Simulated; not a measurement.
# The cost of calculations on Zn12H30Se12

Zn12H30Se12 has 54 atoms, and is taken here with a charge of +1 and with spin multiplicity 2. A run at the PBE0-D4/def2-SVP level (906 basis functions) took 71 s, on one NVIDIA H100 GPU and 11 threads of an AMD EPYC 7R13 (Zen 3). Every run below took under five minutes.

Neighbour distances: Zn–Se 2.46 to 2.67 Å, Zn–Zn 2.63 Å, Se–H 1.48 to 1.50 Å, Zn–H 1.56 to 1.76 Å. No bond of normal length joins its 7 pieces, which come within 0.78 Å. Single points, computed with an electronic-structure code. Settings: def2-SVP (906 functions); unrestricted; no search from other starts; density fitting. Hardware for each run: one NVIDIA H100 GPU and 11 threads of an AMD EPYC 7R13 (Zen 3).

| Method | Energy (hartree) | Wall time | Notes |
| --- | --- | --- | --- |
| PBE-D4 | −50175.50971 | 25 s | started from an earlier run |
| HF | −50142.82635 | 38 s | started from an earlier run |
| PBE0-D4 | −50176.79437 | 71 s |  |

No ratio to PBE-D4 is drawn for PBE0-D4, since the runs differ in settings.

The PBE0-D4 run was launched with `dft run in.yaml --threads 11 --pin off --events-out ev --progress --plain --max-ram 174080MiB --backend cuda --devices 0, --max-vram 75GiB`.

Each time is the wall time of a single run on a shared host, where other jobs can slow it. The program was a development build of December 2026, and later builds may differ in speed. The results hold for the settings shown, and need not be converged.
